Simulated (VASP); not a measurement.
# What PBE and r²SCAN cost for Tl

The system is a crystal of composition Tl. A run at the r²SCAN level (2 atoms, 18×18×18 k mesh) needed 28 min in VASP, with 1 MPI rank on an AMD EPYC 9R45 (Zen 5).

Starting cell: 2 atoms, space group I4_1/amd, edges of 4.688 Å, angles of 97.5°, 97.5° and 137.5°, 32.44 Å³ per atom. Relaxation of cell and atoms, computed with VASP 6.6.1. Settings: plane waves to 500 eV with PAW (Tl_d); a 13×13×13 k mesh; no spin polarisation. PBE took 8.1 min with 1 MPI rank on an Intel Xeon. Result: relaxed volume 33.31 Å³/atom, no gap.

Another cell: 2 atoms, space group I4_1/amd, edges of 4.681 Å, angles of 97.1°, 97.1° and 138.9°, 31.58 Å³ per atom. Single point with forces, stress and fields on a grid, run with VASP 6.6.1. Settings: plane waves to 520 eV with PAW (Tl_d); an 18×18×18 k mesh; no spin polarisation. r²SCAN took 28 min with 1 MPI rank on an AMD EPYC 9R45 (Zen 5). Result: no gap, pressure 0.0 GPa.

The time of r²SCAN includes a first step with PBE, which took 3.8 min.

Each step of the r²SCAN run was launched with `mpirun -np 1 vasp_std > vasp.out`.

Times are wall-clock times, each measured once on a host shared with other jobs, which makes it rough. Results belong to these settings; their convergence is not shown here.
